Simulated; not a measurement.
# How long does r²SCAN take for YCu3Se3?

The system is a crystal of composition YCu3Se3. A run at the r²SCAN level (14 atoms, 5×5×5 k mesh) needed 44 s, on 1 thread of an AMD EPYC 9R45 (Zen 5). Every run below took under a minute.

Cell: 14 atoms, space group R-3, edges of 7.777 Å, angles of 53.8°, 20.30 Å³ per atom. Single points with forces, stress, populations and field gradients, run with an electronic-structure code. Settings: a 5×5×5 k mesh; no spin polarisation. Each one ran with 1 thread of an AMD EPYC 9R45 (Zen 5).
- PBE (plane waves to 420 eV with PAW; also fields on a grid): 24 s; gap 0.83 eV, pressure −0.4 GPa, largest force 0.103 eV/Å
- PBEsol (plane waves to 420 eV with PAW): 23 s; gap 0.73 eV, pressure −4.4 GPa, largest force 0.197 eV/Å
- r²SCAN (plane waves to 500 eV with PAW): 44 s; gap 1.32 eV, pressure −2.0 GPa, largest force 0.140 eV/Å

No ratio to PBE is drawn for r²SCAN, since the runs differ in settings.

The r²SCAN run was launched with `dft run input.yaml --threads 1 --pin off --max-ram 3072MiB --backend cpu --events-out ev --progress --plain --runs-dir out`.

Each time is the wall time of a single run on a host shared with other jobs, which makes it rough. The program was a development build of December 2026, and later builds may differ in speed. Gaps are read on the k mesh, which can miss the band edges. The results hold for the settings shown, and need not be converged.
